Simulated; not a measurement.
# CB4 at 3 levels of theory: results, times and hardware

CB4 has 5 atoms, and is taken here as neutral and with spin multiplicity 1. A run at the PBE0-D4/def2-TZVP level (155 basis functions) took 1.2 s, on 4 threads of an Arm Neoverse V2, building on an earlier run. Every run below took under ten seconds.

Neighbour distances: B–C 1.47 to 1.74 Å, B–B 1.59 to 1.60 Å. Single points, computed with an electronic-structure code. Settings: def2-TZVP (155 functions); no search from other starts; started from an earlier run. Hardware for each run: 4 threads of an Arm Neoverse V2.

| Method | Energy (hartree) | HOMO–LUMO gap (eV) | Wall time |
| --- | --- | --- | --- |
| PBE-D4 | −137.04417 | 0.59 | 0.85 s |
| r²SCAN-D4 | −137.15143 | 0.92 | 2.0 s |
| PBE0-D4 | −137.04451 | 2.23 | 1.2 s |

No ratio to PBE-D4 is drawn for r²SCAN-D4 or PBE0-D4, because of a start from an earlier run.

The PBE0-D4 run was launched with `dft run in.yaml --threads 4 --pin off --events-out ev --progress --plain --max-ram 3916MiB`.

Each time is the wall time of a single run on a shared host, where other jobs can slow it. The program was a development build of December 2026, and later builds may differ in speed. Results belong to these settings; their convergence is not shown here.
